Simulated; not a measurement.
# How long does CCSD(T) take for CH2As?

CH2As has 4 atoms, and is taken here with a charge of +1 and with spin multiplicity 1. A run at the CCSD(T)/def2-QZVPP level (206 basis functions) finished in 42 s, on 1 thread of an Arm Neoverse V2. Every run below took under a minute.

Neighbour distances: C–As 1.75 Å, As–H 1.53 Å, C–H 1.08 Å. Single points, run with an electronic-structure code.

| Method | Basis | Energy (hartree) | Correlation energy (hartree) | Wall time | Hardware | Notes |
| --- | --- | --- | --- | --- | --- | --- |
| PBE | cc-pVDZ (51 functions) | −2274.32032 | – | 2.3 s | 1 thread, AMD EPYC 7R13 (Zen 3) | unrestricted |
| B97M-V | cc-pVDZ (51 functions) | −2274.28984 | – | 21 s | 1 thread, AMD EPYC 7R13 (Zen 3) | unrestricted |
| r²SCAN | cc-pVDZ (51 functions) | −2274.66662 | – | 11 s | 1 thread, AMD EPYC 7R13 (Zen 3) | unrestricted; also forces |
| HF | cc-pVDZ (51 functions) | −2272.78705 | – | 3.5 s | 1 thread, AMD EPYC 7R13 (Zen 3) | unrestricted |
| B3LYP | cc-pVDZ (51 functions) | −2274.74717 | – | 3.0 s | 1 thread, AMD EPYC 7R13 (Zen 3) | unrestricted |
| PBE0 | cc-pVDZ (51 functions) | −2274.37739 | – | 6.5 s | 1 thread, AMD EPYC 7R13 (Zen 3) | unrestricted; also forces |
| ωB97M-V | cc-pVDZ (51 functions) | −2274.55367 | – | 9.5 s | 1 thread, AMD EPYC 7R13 (Zen 3) | unrestricted; also forces |
| B2PLYP | cc-pVDZ (51 functions) | −2274.23787 | – | 8.5 s | 1 thread, AMD EPYC 7R13 (Zen 3) | 15 frozen orbitals; unrestricted |
| RPA@PBE | cc-pVDZ (51 functions) | −2273.14642 | −0.41364 | 5.5 s | 1 thread, AMD EPYC 7R13 (Zen 3) | 15 frozen orbitals; unrestricted |
| CCSD(T) | cc-pVDZ (51 functions) | −2273.04317 | −0.27423 | 2.1 s | 1 thread, AMD EPYC 7R13 (Zen 3) | 15 frozen orbitals; also forces |
| CCSD(T) | def2-QZVPP (206 functions) | −2273.19217 | −0.33414 | 42 s | 1 thread, Arm Neoverse V2 | 15 frozen orbitals |
| CCSDT(Q) | cc-pVDZ (51 functions) | −2273.04644 | −0.27750 | 6.5 s | 1 thread, AMD EPYC 7R13 (Zen 3) | 15 frozen orbitals |
| CCSDTQ | cc-pVDZ (51 functions) | −2273.04583 | −0.27688 | 20 s | 1 × NVIDIA H100 + 2 threads, AMD EPYC 7R13 (Zen 3) | 15 frozen orbitals |

No ratio to PBE/cc-pVDZ is drawn for the higher levels, because of different hardware or settings or searches for a lower state. ⟨S²⟩ of the unrestricted determinant reaches 0.95, against 0.00 for a pure spin state. CCSDTQ/cc-pVDZ lies 2.66 millihartree below CCSD(T)/cc-pVDZ. The T1 diagnostic reaches 0.068, so coupled cluster is less dependable here than usual. A busy host probably lengthened the run of CCSDTQ/cc-pVDZ.

The CCSD(T)/def2-QZVPP run was launched with `dft run in.yaml --threads 1 --pin off --events-out ev --progress --plain --max-ram 2393MiB`.

Times are wall-clock times, each measured once on a host shared with other jobs, which makes it rough. Other jobs may have used the GPU too. The program was a development build of December 2026, and later builds may differ in speed. Unless noted, its times include a search for a lower state from other starts. The results hold for the settings shown, and need not be converged.
